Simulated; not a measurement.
# What r²SCAN and CCSD(T) cost for C2H3AlBNa

C2H3AlBNa has 8 atoms, and is taken here as neutral and with spin multiplicity 1. A run at the CCSD(T)/def2-SVP level (90 basis functions) took 8.1 s, on 1 thread of an Arm Neoverse V1. Every run below took under ten seconds.

Neighbour distances include: Al–C 2.02 to 2.14 Å, Al–B 2.31 Å, Na–C 2.45 Å, Na–B 2.44 Å. Single points, run with an electronic-structure code. Each one ran with 1 thread of an Arm Neoverse V1.

| Method | Basis | Energy (hartree) | Correlation energy (hartree) | Wall time | Notes |
| --- | --- | --- | --- | --- | --- |
| MP2 | def2-TZVPP (209 functions) | −506.59978 | −0.68305 | 8.7 s | 9 frozen orbitals |
| CCSD(T) | def2-SVP (90 functions) | −506.14702 | −0.48561 | 8.1 s | 9 frozen orbitals |

No cost ratio is given, since the runs differ in settings.

Another geometry was used too. Neighbour distances include: Al–C 2.01 to 2.21 Å, Al–B 2.20 Å, Na–C 2.30 Å, Na–B 2.50 Å. Single point, computed with an electronic-structure code. Settings: def2-SVP (90 functions); no search from other starts. r²SCAN-D4 took 3.3 s on 1 thread of an Arm Neoverse V1. Result: energy −507.21135 hartree.

The CCSD(T)/def2-SVP run was launched with `dft run input.yaml --threads 1 --pin off --max-ram 2610MiB --events-out events.jsonl --progress --plain --runs-dir runs`.

Times are wall-clock times, each measured once on a shared host, where other jobs can slow it. The times of the program are those of a development build of December 2026. Unless noted, its times include a search for a lower state from other starts. The results hold for the settings shown, and need not be converged.
